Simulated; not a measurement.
# What r²SCAN and CCSD(T) cost for C5H4BrNO

C5H4BrNO (SMILES C=Cc1ncc(Br)o1) has 12 atoms, and is taken here as neutral and with spin multiplicity 1. A run at the CCSD(T)/def2-SVP level (150 basis functions) needed 2.4 min, on 2 threads of an Intel Xeon at 2.5 GHz (Skylake/Cascade Lake). Every run below took under five minutes.

Neighbour distances include: C–Br 1.86 Å, C–O 1.36 to 1.38 Å, C–N 1.32 to 1.38 Å, C–C 1.35 to 1.45 Å. Single points, run with an electronic-structure code. Hardware for each run: 2 threads of an Intel Xeon at 2.5 GHz (Skylake/Cascade Lake).
- MP2 (def2-TZVPP, 321 functions; 16 frozen orbitals): 44 s; energy −2894.95446 hartree, correlation energy −1.49062 hartree
- CCSD(T) (def2-SVP, 150 functions; 16 frozen orbitals): 2.4 min; energy −2894.08435 hartree, correlation energy −1.30335 hartree

No ratio is drawn from the two times, since the runs differ in settings.

Another geometry was used too. Neighbour distances include: C–Br 1.86 Å, C–O 1.35 Å, C–N 1.31 to 1.35 Å, C–C 1.33 to 1.44 Å. Single point, computed with an electronic-structure code. Settings: def2-SVP (150 functions); no search from other starts. r²SCAN-D4 took 9.3 s on 2 threads of an Intel Xeon at 2.5 GHz (Skylake/Cascade Lake). Result: energy −2896.29434 hartree, HOMO–LUMO gap 3.65 eV.

The CCSD(T)/def2-SVP run was launched with `dft run input.yaml --threads 2 --pin off --max-ram 5220MiB --events-out events.jsonl --progress --plain --runs-dir runs`.

Times are wall-clock times, each measured once on a shared host, where other jobs can slow it. The times of the program are those of a development build of December 2026. Unless noted, its times include a search for a lower state from other starts. Results belong to these settings; their convergence is not shown here.
